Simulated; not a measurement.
# What PBE and CCSD(T) cost for SiN2H6

SiN2H6 has 9 atoms, and is taken here with a charge of −1 and with spin multiplicity 2. A run at the CCSD(T)/def2-TZVPD level (171 basis functions) finished in 7.0 min, on 4 threads of an Arm Neoverse V1, building on an earlier run.

Neighbour distances: Si–N 1.73 Å, Si–H 1.50 Å, N–H 1.02 Å. Single points, computed with an electronic-structure code. Settings: def2-TZVPD (171 functions); unrestricted; no search from other starts; started from an earlier run. Each run used 4 threads of an Arm Neoverse V1.

| Method | Energy (hartree) | Correlation energy (hartree) | Wall time | Notes |
| --- | --- | --- | --- | --- |
| PBE-D4 | −402.39594 | – | 3.0 s |  |
| r²SCAN-D4 | −402.58736 | – | 6.5 s |  |
| PBE0-D4 | −402.42818 | – | 4.1 s |  |
| CCSD(T) | −401.99870 | −0.62070 | 7.0 min | 7 frozen orbitals |

No ratio to PBE-D4 is drawn for r²SCAN-D4, PBE0-D4 or CCSD(T), because of different settings or a start from an earlier run. The highest filled level lies above zero in at least one run, where the extra charge is then held only by the finite basis.

The CCSD(T) run was launched with `dft run in.yaml --threads 4 --pin off --events-out ev --progress --plain --max-ram 3916MiB`.

Each time is the wall time of a single run on a shared host, where other jobs can slow it. The program was a development build of December 2026, and later builds may differ in speed. Results belong to these settings; their convergence is not shown here.
